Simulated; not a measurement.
# C2H3AlN: results and run times by method

C2H3AlN (SMILES C=C=[N][AlH]) has 7 atoms, and is taken here as neutral and with spin multiplicity 2. A run at the CCSD(T)/def2-SVP level (75 basis functions) needed 7.8 s, on 1 thread of an Arm Neoverse V2. Every run below took under ten seconds.

Neighbour distances include: Al–N 1.80 Å, C–N 1.22 Å, C–C 1.33 Å, Al–H 1.61 Å. Single points, computed with an electronic-structure code. Settings: unrestricted. Hardware for each run: 1 thread of an Arm Neoverse V2.
- MP2 (def2-TZVPP, 177 functions; 8 frozen orbitals): 6.3 s; energy −374.42189 hartree, correlation energy −0.56078 hartree
- CCSD(T) (def2-SVP, 75 functions; 8 frozen orbitals): 7.8 s; energy −374.13078 hartree, correlation energy −0.50679 hartree

No ratio is drawn from the two times, since the runs differ in settings.

Another geometry was used too. Neighbour distances include: Al–N 1.79 Å, C–N 1.21 Å, C–C 1.30 Å, Al–H 1.59 Å. Single point, run with an electronic-structure code. Settings: def2-SVP (75 functions); unrestricted; no search from other starts. r²SCAN-D4 took 3.9 s on 1 thread of an Arm Neoverse V2. Result: energy −374.84651 hartree.

The CCSD(T)/def2-SVP run was launched with `dft run input.yaml --threads 1 --pin off --max-ram 2610MiB --events-out events.jsonl --progress --plain --runs-dir runs`.

Times are wall-clock times, each measured once on a shared host, where other jobs can slow it. The times of the program are those of a development build of December 2026. Unless noted, its times include a search for a lower state from other starts. The results hold for the settings shown, and need not be converged.
